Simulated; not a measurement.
# Sr3: results and run times by method

Sr3 has 3 atoms, and is taken here as neutral and with spin multiplicity 1. A run at the PBE0/def2-TZVP level (99 basis functions) needed 0.95 s, on 4 threads of an Arm Neoverse V2.

Neighbour distances: Sr–Sr 4.32 Å. Single points, computed with an electronic-structure code. Settings: def2-TZVP (99 functions); core potential. Each run used 4 threads of an Arm Neoverse V2.

| Method | Energy (hartree) | HOMO–LUMO gap (eV) | Wall time | Notes |
| --- | --- | --- | --- | --- |
| PBE | −92.06687 | 0.93 | 0.75 s | no search from other starts; started from an earlier run |
| r²SCAN | −92.08033 | 0.96 | 2.0 s | no search from other starts; started from an earlier run |
| PBE0 | −92.04505 | 1.74 | 0.95 s |  |

No ratio to PBE is drawn for r²SCAN or PBE0, because of different settings or a start from an earlier run.

The PBE0 run was launched with `dft run in.yaml --threads 4 --pin off --events-out ev --progress --plain --max-ram 3916MiB`.

Times are wall-clock times, each measured once on a shared host, where other jobs can slow it. The times of the program are those of a development build of December 2026. Unless noted, its times include a search for a lower state from other starts. The results hold for the settings shown, and need not be converged.
